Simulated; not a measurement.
# Timings for PdTl2F6: PBE and r²SCAN

The system is a crystal of composition PdTl2F6. A run at the r²SCAN level (9 atoms, 6×6×6 k mesh) finished in 14 s, on 2 threads of an Arm Neoverse V2. Every run below took under a minute.

Cell: 9 atoms, space group Fm-3m, edges of 6.040 Å, angles of 60°, 17.31 Å³ per atom. Single points with forces, stress and bands on a path, computed with an electronic-structure code. Settings: a 6×6×6 k mesh; no spin polarisation. Hardware for each run: 2 threads of an Arm Neoverse V2.

| Method | Basis | Gap (eV) | Pressure (GPa) | Largest force (eV/Å) | Wall time |
| --- | --- | --- | --- | --- | --- |
| PBE | PAW, 420 eV | 1.64 | 3.5 | 0.366 | 6.0 s |
| r²SCAN | PAW, 500 eV | 1.95 | 0.0 | 0.002 | 14 s |

No cost ratio is given, since the runs differ in settings.

The r²SCAN run was launched with `dft run input.yaml --threads 2 --pin off --max-ram 3686MiB --backend cpu --events-out ev --progress --plain --runs-dir out`.

Each time is the wall time of a single run on a host shared with other jobs, which makes it rough. The times of the program are those of a development build of December 2026. Gaps are read on the k mesh, which can miss the band edges. Results belong to these settings; their convergence is not shown here.
